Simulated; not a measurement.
How long does HSE06 take for GaB17N18?

The system is a supercell of composition GaB17N18. A run at the HSE06 level (36 atoms, 1×1×1 shifted k mesh) finished in 7.3 s, on 8 threads of an Intel Xeon 6975P-C (Granite Rapids), building on an earlier run. Every run below took under a minute.

Cell: 36 atoms, edges of 7.465, 7.465 and 6.495 Å, angles of 90°, 90° and 120°, 8.71 Å³ per atom. Single points with forces, computed with an electronic-structure code. Settings: a 1×1×1 shifted k mesh; no spin polarisation.

Method  Basis                         Gap (eV)  Largest force (eV/Å)  Wall time  Hardware                                            Notes
LDA     PAW (an earlier set), 420 eV  3.85      0.355                 2.0 s      1 × NVIDIA H100 + 2 threads, AMD EPYC 7R13 (Zen 3)
PBE     PAW (an earlier set), 550 eV  3.98      0.020                 2.0 s      1 × NVIDIA H100 + 2 threads, AMD EPYC 7R13 (Zen 3)
r²SCAN  PAW (an earlier set), 500 eV  4.52      0.249                 1.8 s      1 × NVIDIA H100 + 2 threads, AMD EPYC 7R13 (Zen 3)
HSE06   PAW (an earlier set), 420 eV  5.39      0.286                 7.3 s      8 threads, Intel Xeon 6975P-C (Granite Rapids)      started from an earlier run; also populations and analysis of states
HSE06   PAW (an earlier set), 420 eV  5.39      0.286                 9.9 s      1 × NVIDIA H100 + 2 threads, AMD EPYC 7R13 (Zen 3)  started from an earlier run; also populations and analysis of states

No ratio to PBE is drawn for r²SCAN, HSE06 (CPU) or HSE06 (GPU), since the runs differ in hardware or settings. The gap is 1.54 eV wider with HSE06 (CPU) than with LDA.

The HSE06 (CPU) run was launched with:
    dft run input.yaml --threads 8 --pin off --max-ram 18841MiB --backend cpu --events-out ev --progress --plain --runs-dir out

Each time is the wall time of a single run on a shared host, where other jobs can slow it. Other jobs may have used the GPU too. The program was a development build of December 2026, and later builds may differ in speed. Gaps lie between the cell's highest filled and lowest empty level on the k mesh. The 1×1×1 mesh is coarse, and a denser one would cost more. Results belong to these settings; their convergence is not shown here.
